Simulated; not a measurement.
# How long does HSE06 take for MgZnO2?

The system is a periodic cell of composition MgZnO2. A run at the HSE06 level (192 atoms, 1×1×1 k mesh) finished in 3.8 min, on one NVIDIA GB300 GPU and 8 threads of an Arm Neoverse V2. Every run below took under five minutes.

Cell: 192 atoms, space group P1, edges of 13.005, 16.925 and 10.321 Å, angles of 90°, 11.83 Å³ per atom. Single point with forces, populations and analysis of states, computed with an electronic-structure code. Settings: plane waves to 420 eV with PAW; a 1×1×1 k mesh; no spin polarisation. HSE06 took 3.8 min on one NVIDIA GB300 GPU and 8 threads of an Arm Neoverse V2. Result: gap 3.67 eV, largest force 0.172 eV/Å.

Starting cell: 192 atoms, space group P1, edges of 13.064, 16.970 and 10.239 Å, angles of 90°, 11.82 Å³ per atom. Relaxation of the atoms and part of the cell, computed with an electronic-structure code. Further output: populations. Settings: plane waves to 420 eV with PAW; a 1×1×1 shifted k mesh; no spin polarisation. PBEsol took 19 s on one NVIDIA GB300 GPU and 8 threads of an Arm Neoverse V2. Result: relaxed volume 11.83 Å³/atom, gap 3.33 eV.

The HSE06 run was launched with `dft run in.yaml --threads 8 --pin off --max-ram 118750MiB --runs-dir r --events-out ev --progress --plain --backend cuda --devices 0,`.

Times are wall-clock times, each measured once on a shared host, where other jobs can slow it. Other jobs may have used the GPU too. The times of the program are those of a development build of December 2026. Gaps are read on the k mesh, which can miss the band edges. Results belong to these settings; their convergence is not shown here.
